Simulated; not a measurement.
How long does PBE0 take for Ga2H6O2?

Ga2H6O2 has 10 atoms, and is taken here with a charge of +1 and with spin multiplicity 2. A run at the PBE0-D4/def2-TZVP level (194 basis functions) took 10 s, on 2 threads of an Arm Neoverse V2, building on an earlier run. Every run below took under a minute.

Neighbour distances: Ga–O 1.97 Å, Ga–H 1.58 Å, O–H 0.97 Å. Single points, computed with an electronic-structure code. Settings: def2-TZVP (194 functions); unrestricted; no search from other starts; started from an earlier run. Each run used 2 threads of an Arm Neoverse V2.

Method     Energy (hartree)  Wall time
PBE-D4     −4002.83392       6.0 s
r²SCAN-D4  −4003.48751       15 s
PBE0-D4    −4002.89855       10 s

No ratio to PBE-D4 is drawn for r²SCAN-D4 or PBE0-D4, because of a start from an earlier run.

The PBE0-D4 run was launched with:
    dft run in.yaml --threads 2 --pin off --events-out ev --progress --plain --max-ram 4352MiB

Times are wall-clock times, each measured once on a shared host, where other jobs can slow it. The program was a development build of December 2026, and later builds may differ in speed. The results hold for the settings shown, and need not be converged.
